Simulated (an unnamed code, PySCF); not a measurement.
How long does CCSD(T) take for C7H13?

C7H13 (SMILES C[C+]1CCCC1C) has 20 atoms, and is taken here with a charge of +1 and with spin multiplicity 1. A run at the CCSD(T)/def2-SVP level (163 basis functions) took 57 s in the unnamed code, on 4 threads of an Arm Neoverse V2.

Neighbour distances: C–C 1.46 to 1.55 Å, C–H 1.10 to 1.14 Å. Single points, run with the unnamed code. Each run used 4 threads of an Arm Neoverse V2.

Method   Basis                       Energy (hartree)  Correlation energy (hartree)  Wall time  Notes
MP2      def2-TZVPP (399 functions)  −273.64977        −1.16365                      14 s       7 frozen orbitals
CCSD(T)  def2-SVP (163 functions)    −273.27248        −1.08029                      57 s       7 frozen orbitals

No ratio is drawn from the two times, since the runs differ in settings.

Another geometry was used too. Neighbour distances: C–C 1.45 to 1.54 Å, C–H 1.09 to 1.11 Å. TDDFT calculation with polarisability and fields on a grid, run with PySCF 2.14.0 (with in-house routines). Settings: def2-SVPD (244 functions); density fitting; PBE0 (6 singlets and 2 triplets). Result: lowest singlet excitation 4.53 eV, HOMO–LUMO gap 5.78 eV.

Another geometry was used too. Neighbour distances: C–C 1.45 to 1.56 Å, C–H 1.09 to 1.10 Å. Single point, run with the unnamed code. Settings: def2-SVP (163 functions); no search from other starts. r²SCAN-D4 took 2.9 s on 4 threads of an Arm Neoverse V2. Result: energy −273.91706 hartree.

The CCSD(T)/def2-SVP run was launched with:
    dft run input.yaml --threads 4 --pin off --max-ram 7830MiB --events-out events.jsonl --progress --plain --runs-dir runs

Times are wall-clock times, each measured once on a shared host, where other jobs can slow it. The times of the unnamed code are those of a development build of December 2026. Unless noted, its times include a search for a lower state from other starts. Results belong to these settings; their convergence is not shown here.
